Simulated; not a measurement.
# In31O48 at 5 levels of theory: results, times and hardware

The system is a supercell of composition In31O48. A run at the HSE06 level (79 atoms, 1×1×1 shifted k mesh) needed 1.9 min, on one NVIDIA H100 GPU and 4 threads of an AMD EPYC 7R13 (Zen 3). Every run below took under five minutes.

Cell: 79 atoms, edges of 10.161 Å, angles of 90°, 13.28 Å³ per atom. Single points with forces, populations and analysis of states, computed with an electronic-structure code. Settings: a 1×1×1 shifted k mesh; spin-polarised; symmetry off. Hardware for each run: one NVIDIA H100 GPU and 4 threads of an AMD EPYC 7R13 (Zen 3).
- LDA (plane waves to 420 eV with PAW): 12 s; gap 0.06 eV, largest force 0.276 eV/Å, net moment 3.00 μB
- PBE (plane waves to 420 eV with PAW): 16 s; gap 0.08 eV, largest force 0.278 eV/Å, net moment 3.00 μB
- r²SCAN (plane waves to 500 eV with PAW): 25 s; gap 0.19 eV, largest force 0.511 eV/Å, net moment 1.00 μB
- HSE06 (plane waves to 420 eV with PAW): 1.9 min; gap 0.78 eV, largest force 1.337 eV/Å, net moment 3.00 μB
- PBE0 (plane waves to 420 eV with PAW): 3.0 min; gap 1.51 eV, largest force 1.383 eV/Å, net moment 3.00 μB

No ratio to PBE is drawn for r²SCAN, HSE06 or PBE0, because of different settings or searches for a lower state. The gap is 0.70 eV wider with HSE06 than with PBE.

The HSE06 run was launched with `dft run in.yaml --threads 4 --pin off --max-ram 61750MiB --runs-dir r --events-out ev --progress --plain --backend cuda --devices 0, --max-vram 37GiB`.

Each time is the wall time of a single run on a shared host, where other jobs can slow it. Other jobs may have used the GPU too. The times of the program are those of a development build of December 2026. With spin, its times can include a search for a lower state. Gaps lie between the cell's highest filled and lowest empty level on the k mesh. The results hold for the settings shown, and need not be converged.
